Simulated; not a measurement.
# What PBEsol and HSE06 cost for Si128C129

The system is a supercell of composition Si128C129. A run at the HSE06 level (257 atoms, 1×1×1 shifted k mesh) needed 4.1 min, on one NVIDIA GB300 GPU and 8 threads of an Arm Neoverse V2.

Cell: 257 atoms, edges of 12.312, 10.663 and 20.152 Å, angles of 90°, 10.29 Å³ per atom. Single point with forces, populations and analysis of states, run with an electronic-structure code. Settings: plane waves to 420 eV with PAW; a 1×1×1 shifted k mesh; no spin polarisation; symmetry off. HSE06 took 4.1 min on one NVIDIA GB300 GPU and 8 threads of an Arm Neoverse V2. Result: gap 1.64 eV, largest force 0.305 eV/Å.

Starting cell: 257 atoms, edges of 12.312, 10.663 and 20.152 Å, angles of 90°, 10.29 Å³ per atom. Its atoms' positions may differ from those above. Relaxation of the atoms, run with an electronic-structure code. Further output: populations. Settings: plane waves to 420 eV with PAW; a 1×1×1 shifted k mesh; no spin polarisation; symmetry off. PBEsol took 59 s on one NVIDIA GB300 GPU and 8 threads of an Arm Neoverse V2. Result: gap 0.63 eV.

The HSE06 run was launched with `dft run in.yaml --threads 8 --pin off --max-ram 118750MiB --runs-dir r --events-out ev --progress --plain --backend cuda --devices 0,`.

Each time is the wall time of a single run on a host shared with other jobs, which makes it rough. Other jobs may have used the GPU too. The times of the program are those of a development build of December 2026. Gaps lie between the cell's highest filled and lowest empty level on the k mesh. The results hold for the settings shown, and need not be converged.
